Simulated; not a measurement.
How long does r²SCAN take for TiTa?

The system is a crystal of composition TiTa. A run at the r²SCAN level (4 atoms, 18×18×6 k mesh) needed 4.5 min, on 1 thread of an Arm Neoverse V2. Every run below took under five minutes.

Cell: 4 atoms, space group Cccm, edges of 2.941, 2.941 and 9.625 Å, angles of 90°, 90° and 121.1°, 17.82 Å³ per atom. Single points with forces and stress, run with an electronic-structure code. Settings: no spin polarisation. Hardware for each run: 1 thread of an Arm Neoverse V2.

Method  Basis        k mesh   Gap (eV)  Pressure (GPa)  Wall time  Notes
PBE     PAW, 420 eV  6×6×2    none      0.4             3.1 s
r²SCAN  PAW, 500 eV  18×18×6  none      −1.6            4.5 min    also bands on a path, DOS, Bader charges, populations and fields on a grid

No ratio is drawn from the two times, since the runs differ in settings.

The r²SCAN run was launched with:
    dft run input.yaml --threads 1 --pin off --max-ram 3072MiB --backend cpu --events-out ev --progress --plain --runs-dir out

Each time is the wall time of a single run on a host shared with other jobs, which makes it rough. The times of the program are those of a development build of December 2026. The results hold for the settings shown, and need not be converged.
